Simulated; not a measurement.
# The cost of calculations on C2H7Cl2GaO

C2H7Cl2GaO (SMILES C[OH+][Ga-]([CH3])([Cl])[Cl]) has 13 atoms, and is taken here as neutral and with spin multiplicity 1. A run at the CCSD(T)/def2-SVP level (145 basis functions) finished in 29 s, on 4 threads of an Arm Neoverse V2. Every run below took under a minute.

Neighbour distances include: Ga–Cl 2.16 to 2.19 Å, Ga–O 2.09 Å, Ga–C 1.95 Å, C–O 1.43 Å. Single points, run with an electronic-structure code. Each one ran with 4 threads of an Arm Neoverse V2.

| Method | Basis | Energy (hartree) | Correlation energy (hartree) | HOMO–LUMO gap (eV) | Dipole (D) | Wall time | Notes |
| --- | --- | --- | --- | --- | --- | --- | --- |
| BLYP-D4 | def2-TZVPP (323 functions) | −3001.15068 | – | 5.63 | – | 3.9 s |  |
| revPBE-D4 | def2-TZVPP (323 functions) | −3000.79639 | – | 5.83 | – | 3.8 s |  |
| B97M-V | def2-TZVPP (323 functions) | −3000.50496 | – | 6.38 | – | 18 s |  |
| r²SCAN-D4 | def2-TZVPP (323 functions) | −3000.98075 | – | 6.56 | 5.80 | 9.5 s | also forces |
| CAM-B3LYP-D4 | def2-TZVPP (323 functions) | −3001.22063 | – | 10.19 | – | 9.0 s |  |
| HSE06-D4 | def2-TZVPP (323 functions) | −3000.38277 | – | 7.23 | – | 8.5 s |  |
| PBE0-D4 | def2-TZVPP (323 functions) | −3000.40783 | – | 8.00 | – | 8.0 s |  |
| PBE-QIDH | def2-TZVPP (323 functions) | −2999.88144 | – | – | – | 13 s | 22 frozen orbitals |
| MP2 | def2-TZVPP (323 functions) | −2998.36741 | −1.20904 | – | – | 8.5 s | 22 frozen orbitals |
| RPA@PBE | def2-TZVPP (323 functions) | −2999.02325 | −1.94985 | – | – | 12 s | 22 frozen orbitals |
| CCSD(T) | def2-SVP (145 functions) | −2997.45374 | −1.03709 | – | – | 29 s | 22 frozen orbitals |

With matching settings and hardware, PBE-QIDH/def2-TZVPP took about 3.4 times as long as BLYP-D4/def2-TZVPP, MP2/def2-TZVPP about 2.2 times and RPA@PBE/def2-TZVPP about 3.1 times. No ratio to BLYP-D4/def2-TZVPP is drawn for r²SCAN-D4/def2-TZVPP or CCSD(T)/def2-SVP, since the runs differ in settings.

The CCSD(T)/def2-SVP run was launched with `dft run in.yaml --threads 4 --pin off --events-out ev --progress --plain --max-ram 11315MiB`.

Times are wall-clock times, each measured once on a host shared with other jobs, which makes it rough. The program was a development build of December 2026, and later builds may differ in speed. Unless noted, its times include a search for a lower state from other starts. The results hold for the settings shown, and need not be converged.
